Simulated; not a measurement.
# Timings for CH2GaNS: PBE, CCSD(T) and more

CH2GaNS has 6 atoms, and is taken here with a charge of +1 and with spin multiplicity 2. A run at the CCSD(T)/def2-TZVPP level (180 basis functions) finished in 2.5 min, on 4 threads of an Intel Xeon Platinum 8488C (Sapphire Rapids), building on an earlier run. Every run below took under five minutes.

Neighbour distances: Ga–N 1.84 Å, C–S 1.58 Å, C–N 1.20 Å, Ga–H 1.55 Å. Single points, computed with an electronic-structure code. Settings: unrestricted; no search from other starts; started from an earlier run. Each run used 4 threads of an Intel Xeon Platinum 8488C (Sapphire Rapids).

| Method | Basis | Energy (hartree) | Correlation energy (hartree) | Wall time | Notes |
| --- | --- | --- | --- | --- | --- |
| PBE-D4 | def2-TZVP (159 functions) | −2416.26739 | – | 1.3 s |  |
| r²SCAN-D4 | def2-TZVP (159 functions) | −2416.74543 | – | 2.7 s |  |
| PBE0-D4 | def2-TZVP (159 functions) | −2416.32830 | – | 4.2 s |  |
| CCSD(T) | def2-TZVPP (180 functions) | −2414.77717 | −0.74558 | 2.5 min | 16 frozen orbitals |

No ratio to PBE-D4/def2-TZVP is drawn for r²SCAN-D4/def2-TZVP, PBE0-D4/def2-TZVP or CCSD(T)/def2-TZVPP, because of different settings or a start from an earlier run. ⟨S²⟩ of the unrestricted determinant reaches 0.94, against 0.75 for a pure spin state.

The CCSD(T)/def2-TZVPP run was launched with `dft run in.yaml --threads 4 --pin off --events-out ev --progress --plain --max-ram 3916MiB`.

Times are wall-clock times, each measured once on a host shared with other jobs, which makes it rough. The times of the program are those of a development build of December 2026. The results hold for the settings shown, and need not be converged.
